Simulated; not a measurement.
# Timings for CGe3: PBE, CCSD(T) and more

CGe3 has 4 atoms, and is taken here as neutral and with spin multiplicity 1. A run at the CCSD(T)/def2-TZVPP level (175 basis functions) finished in 81 s, on 4 threads of an Arm Neoverse V2, building on an earlier run.

Neighbour distances: Ge–Ge 2.53 to 2.54 Å, Ge–C 1.95 Å. Single points, computed with an electronic-structure code. Settings: no search from other starts; started from an earlier run. Hardware for each run: 4 threads of an Arm Neoverse V2.

| Method | Basis | Energy (hartree) | Correlation energy (hartree) | HOMO–LUMO gap (eV) | Dipole (D) | Wall time | Notes |
| --- | --- | --- | --- | --- | --- | --- | --- |
| PBE-D4 | def2-TZVP (175 functions) | −6268.05470 | – | 0.50 | 2.89 | 1.9 s | also forces |
| r²SCAN-D4 | def2-TZVP (175 functions) | −6268.96911 | – | 0.73 | – | 4.0 s |  |
| HF | def2-TZVP (175 functions) | −6263.83163 | – | 7.13 | – | 2.6 s |  |
| CAM-B3LYP-D4 | def2-TZVP (175 functions) | −6269.33695 | – | 4.25 | – | 3.8 s |  |
| PBE0-D4 | def2-TZVP (175 functions) | −6268.18869 | – | 2.16 | – | 3.3 s |  |
| CCSD(T) | def2-TZVPP (175 functions) | −6264.73681 | −0.90510 | – | – | 81 s | 28 frozen orbitals |

No ratio to PBE-D4/def2-TZVP is drawn for the higher levels, since the runs differ in settings.

The CCSD(T)/def2-TZVPP run was launched with `dft run in.yaml --threads 4 --pin off --events-out ev --progress --plain --max-ram 4787MiB`.

Times are wall-clock times, each measured once on a host shared with other jobs, which makes it rough. The program was a development build of December 2026, and later builds may differ in speed. The results hold for the settings shown, and need not be converged.
